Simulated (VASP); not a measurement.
# V2CuS4: results and run times by method

The system is a crystal of composition V2CuS4. A run at the r²SCAN level (14 atoms, 6×6×6 k mesh) needed 10 min in VASP, with 4 MPI ranks on an Intel Xeon 6975P-C (Granite Rapids).

Cell: 14 atoms, space group Fd-3m, edges of 6.970 Å, angles of 60°, 17.10 Å³ per atom. Single point with forces, stress, populations and fields on a grid, run with VASP 6.6.1. Settings: plane waves to 520 eV with PAW (Cu, S, V_sv); a 6×6×6 k mesh; spin-polarised. r²SCAN took 10 min with 4 MPI ranks on an Intel Xeon 6975P-C (Granite Rapids). Result: no gap, pressure 0.0 GPa, largest force 0.006 eV/Å, net moment 6.01 μB.

The time of r²SCAN includes a first step with PBE, which took 2.6 min.

Another cell: 14 atoms, space group Fd-3m, edges of 6.920 Å, angles of 60°, 16.74 Å³ per atom. Single point with forces, stress and populations, run with VASP 6.6.1. Settings: plane waves to 520 eV with PAW (Cu, S, V_sv); a 6×6×6 k mesh; spin-polarised. LDA+U (U = 3.25 eV on V, 4 eV on Cu) took 5.8 min with 4 MPI ranks on an Intel Xeon Platinum 8488C (Sapphire Rapids). Result: no gap, pressure −1.8 GPa, largest force 0.058 eV/Å, net moment 6.01 μB.

Each step of the r²SCAN run was launched with `mpirun -np 4 vasp_std > vasp.out`.

Each time is the wall time of a single run on a shared host, where other jobs can slow it. Results belong to these settings; their convergence is not shown here.
